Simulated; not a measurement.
# Sn2Br4: results and run times by method

Sn2Br4 has 6 atoms, and is taken here with a charge of −1 and with spin multiplicity 2. A run at the B3LYP-D4/def2-SVP level (180 basis functions) needed 15 s, on 4 threads of an Arm Neoverse V1, building on an earlier run. Every run below took under a minute.

Neighbour distances: Sn–Br 2.55 to 2.82 Å. Single points, computed with an electronic-structure code. Settings: def2-SVP (180 functions); unrestricted; no search from other starts; core potential. Each run used 4 threads of an Arm Neoverse V1.
- PBE-D4 (started from an earlier run): 7.5 s; energy −10722.75374 hartree
- B3LYP-D4 (started from an earlier run): 15 s; energy −10724.55526 hartree
- PBE0-D4: 17 s; energy −10723.11876 hartree

No ratio to PBE-D4 is drawn for B3LYP-D4 or PBE0-D4, because of different settings or a start from an earlier run. The highest filled level lies above zero in at least one run, where the extra charge is then held only by the finite basis.

The B3LYP-D4 run was launched with `dft run in.yaml --threads 4 --pin off --events-out ev --progress --plain --max-ram 4787MiB`.

Each time is the wall time of a single run on a host shared with other jobs, which makes it rough. The times of the program are those of a development build of December 2026. Results belong to these settings; their convergence is not shown here.
